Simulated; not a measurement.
# How long does r²SCAN take for C4H8S2Si?

C4H8S2Si (SMILES S[SiH2]SC=C1CC1) has 15 atoms, and is taken here as neutral and with spin multiplicity 1. A run at the r²SCAN-D4/def2-SVP level (150 basis functions) needed 2.7 s, on 4 threads of an Arm Neoverse V1.

Neighbour distances include: Si–S 2.15 Å, C–S 1.78 Å, C–C 1.31 to 1.52 Å, S–H 1.33 Å. Single points, run with an electronic-structure code. Each run used 4 threads of an Arm Neoverse V1.
- r²SCAN-D4 (def2-SVP, 150 functions; no search from other starts): 2.7 s; energy −1242.46997 hartree
- HF (STO-3G, 55 functions): 0.26 s; energy −1226.19123 hartree

No cost ratio is given, since the runs differ in settings.

The r²SCAN-D4/def2-SVP run was launched with `dft run input.yaml --threads 4 --pin off --max-ram 7830MiB --events-out events.jsonl --progress --plain --runs-dir runs`.

Each time is the wall time of a single run on a host shared with other jobs, which makes it rough. The times of the program are those of a development build of December 2026. Unless noted, its times include a search for a lower state from other starts. The results hold for the settings shown, and need not be converged.
